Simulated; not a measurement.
# Timings for BeBNH2IF: HF and r²SCAN

BeBNH2IF has 7 atoms, and is taken here as neutral and with spin multiplicity 1. A run at the r²SCAN-D4/def2-SVP level (87 basis functions) took 7.5 s, on 1 thread of an AMD EPYC (Zen 3).

Neighbour distances include: B–I 2.18 Å, Be–I 2.49 Å, B–F 1.32 Å, B–N 1.36 Å. Single points, run with an electronic-structure code. Each run used 1 thread of an AMD EPYC (Zen 3).

| Method | Basis | Energy (hartree) | Wall time | Notes |
| --- | --- | --- | --- | --- |
| r²SCAN-D4 | def2-SVP (87 functions) | −493.11286 | 7.5 s | no search from other starts; core potential |
| HF | STO-3G (49 functions) | −7042.64189 | 1.9 s |  |

No cost ratio is given, since the runs differ in settings.

The r²SCAN-D4/def2-SVP run was launched with `dft run input.yaml --threads 1 --pin off --max-ram 2610MiB --events-out events.jsonl --progress --plain --runs-dir runs`.

Times are wall-clock times, each measured once on a host shared with other jobs, which makes it rough. The program was a development build of December 2026, and later builds may differ in speed. Unless noted, its times include a search for a lower state from other starts. The results hold for the settings shown, and need not be converged.
